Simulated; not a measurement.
# The cost of calculations on C7H9B

C7H9B (SMILES C=CC1=CC=CB1C) has 17 atoms, and is taken here as neutral and with spin multiplicity 1. A run at the CCSD(T)/def2-SVP level (157 basis functions) needed 3.9 min, on 2 threads of an AMD EPYC (Zen 3). Every run below took under five minutes.

Neighbour distances: C–C 1.36 to 1.49 Å, B–C 1.56 to 1.63 Å, C–H 1.10 to 1.11 Å. Single points, computed with an electronic-structure code. Hardware for each run: 2 threads of an AMD EPYC (Zen 3).

| Method | Basis | Energy (hartree) | Correlation energy (hartree) | Wall time | Notes |
| --- | --- | --- | --- | --- | --- |
| MP2 | def2-TZVPP (374 functions) | −296.26141 | −1.21532 | 76 s | 8 frozen orbitals |
| CCSD(T) | def2-SVP (157 functions) | −295.84841 | −1.12043 | 3.9 min | 8 frozen orbitals |

No cost ratio is given, since the runs differ in settings.

Another geometry was used too. Neighbour distances: C–C 1.33 to 1.47 Å, B–C 1.56 to 1.60 Å, C–H 1.07 to 1.09 Å. Single point, computed with an electronic-structure code. Settings: def2-SVP (157 functions); no search from other starts. r²SCAN-D4 took 14 s on 2 threads of an AMD EPYC (Zen 3). Result: energy −296.54756 hartree, HOMO–LUMO gap 1.70 eV.

The CCSD(T)/def2-SVP run was launched with `dft run input.yaml --threads 2 --pin off --max-ram 5220MiB --events-out events.jsonl --progress --plain --runs-dir runs`.

Each time is the wall time of a single run on a shared host, where other jobs can slow it. The times of the program are those of a development build of December 2026. Unless noted, its times include a search for a lower state from other starts. The results hold for the settings shown, and need not be converged.
